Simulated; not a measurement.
# Timings for In3P3: PBE, CCSD(T) and more

In3P3 has 6 atoms, and is taken here with a charge of +1 and with spin multiplicity 2. A run at the CCSD(T)/def2-SVP level (132 basis functions) needed 2.1 min, on 4 threads of an Arm Neoverse V1, building on an earlier run. Every run below took under five minutes.

Neighbour distances: In–P 2.74 to 2.97 Å, P–P 2.16 to 2.35 Å. Single points, run with an electronic-structure code. Settings: unrestricted; no search from other starts. Hardware for each run: 4 threads of an Arm Neoverse V1.

| Method | Basis | Energy (hartree) | Correlation energy (hartree) | Wall time | Notes |
| --- | --- | --- | --- | --- | --- |
| PBE-D4 | def2-TZVP (261 functions) | −1594.00954 | – | 13 s | core potential; started from an earlier run; also forces |
| r²SCAN-D4 | def2-TZVP (261 functions) | −1594.56654 | – | 29 s | core potential; started from an earlier run |
| HF | STO-3G (108 functions) | −18059.24006 | – | 11 s |  |
| LC-ωPBE | def2-TZVP (261 functions) | −1594.11488 | – | 20 s | core potential; started from an earlier run |
| PBE0-D4 | def2-TZVP (261 functions) | −1594.06239 | – | 31 s | core potential; started from an earlier run |
| PBE-QIDH | def2-TZVP (261 functions) | −1593.15504 | – | 37 s | 27 frozen orbitals; core potential; started from an earlier run |
| MP2 | def2-TZVP (261 functions) | −1591.04624 | −1.25073 | 29 s | 27 frozen orbitals; core potential; started from an earlier run |
| CCSD(T) | def2-SVP (132 functions) | −1590.05161 | −0.62213 | 2.1 min | 27 frozen orbitals; core potential; started from an earlier run |

No ratio to PBE-D4/def2-TZVP is drawn for the higher levels, since the runs differ in settings. ⟨S²⟩ of the unrestricted determinant reaches 1.16, against 0.75 for a pure spin state.

The CCSD(T)/def2-SVP run was launched with `dft run in.yaml --threads 4 --pin off --events-out ev --progress --plain --max-ram 4787MiB`.

Times are wall-clock times, each measured once on a shared host, where other jobs can slow it. The program was a development build of December 2026, and later builds may differ in speed. Results belong to these settings; their convergence is not shown here.
